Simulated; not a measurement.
# Timings for GaSi17N23: PBEsol and HSE06

The system is a supercell of composition GaSi17N23 with a charge of +2 per cell. A run at the HSE06 level (41 atoms, 1×1×1 shifted k mesh) needed 40 s, on 7 threads of an Arm Neoverse V2. Every run below took under a minute.

Cell: 41 atoms, edges of 7.625, 7.625 and 8.731 Å, angles of 90°, 90° and 120°, 10.72 Å³ per atom. Single point with forces, populations and analysis of states, computed with an electronic-structure code. Settings: plane waves to 420 eV with PAW; a 1×1×1 shifted k mesh; no spin polarisation; symmetry off. HSE06 took 40 s on 7 threads of an Arm Neoverse V2. Result: gap 4.59 eV, largest force 0.273 eV/Å.

Starting cell: 41 atoms, edges of 7.625, 7.625 and 8.731 Å, angles of 90°, 90° and 120°, 10.72 Å³ per atom. Its atoms' positions may differ from those above. Relaxation of the atoms, run with an electronic-structure code. Further output: populations. Settings: plane waves to 420 eV with PAW; a 1×1×1 shifted k mesh; no spin polarisation; symmetry off. PBEsol took 36 s on 7 threads of an Arm Neoverse V2. Result: gap 3.19 eV.

The HSE06 run was launched with `dft run in.yaml --threads 7 --pin off --max-ram 26600MiB --runs-dir r --events-out ev --progress --plain`.

Times are wall-clock times, each measured once on a host shared with other jobs, which makes it rough. The times of the program are those of a development build of December 2026. Gaps lie between the cell's highest filled and lowest empty level on the k mesh. The 1×1×1 mesh is coarse, and a denser one would cost more. Results belong to these settings; their convergence is not shown here.
